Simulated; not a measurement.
# What r²SCAN and CCSD(T) cost for C5H7BO

C5H7BO (SMILES C=CC1=CC=[O+][BH2-]1) has 14 atoms, and is taken here as neutral and with spin multiplicity 1. A run at the CCSD(T)/def2-SVP level (133 basis functions) took 53 s, on 2 threads of an Intel Xeon at 2.5 GHz (Skylake/Cascade Lake).

Neighbour distances include: C–O 1.28 Å, B–O 1.54 Å, C–C 1.35 to 1.45 Å, B–C 1.59 Å. Single points, run with an electronic-structure code. Hardware for each run: 2 threads of an Intel Xeon at 2.5 GHz (Skylake/Cascade Lake).
- MP2 (def2-TZVPP, 315 functions; 7 frozen orbitals): 26 s; energy −294.16691 hartree, correlation energy −1.12964 hartree
- CCSD(T) (def2-SVP, 133 functions; 7 frozen orbitals): 53 s; energy −293.72798 hartree, correlation energy −1.02013 hartree

No ratio is drawn from the two times, since the runs differ in settings.

Another geometry was used too. Neighbour distances include: C–O 1.27 Å, B–O 1.53 Å, C–C 1.33 to 1.44 Å, B–C 1.59 Å. Single point, computed with an electronic-structure code. Settings: def2-SVP (133 functions); no search from other starts. r²SCAN-D4 took 3.6 s on 2 threads of an Intel Xeon at 2.5 GHz (Skylake/Cascade Lake). Result: energy −294.40029 hartree, HOMO–LUMO gap 3.36 eV.

The CCSD(T)/def2-SVP run was launched with `dft run input.yaml --threads 2 --pin off --max-ram 5220MiB --events-out events.jsonl --progress --plain --runs-dir runs`.

Times are wall-clock times, each measured once on a host shared with other jobs, which makes it rough. The program was a development build of December 2026, and later builds may differ in speed. Unless noted, its times include a search for a lower state from other starts. The results hold for the settings shown, and need not be converged.
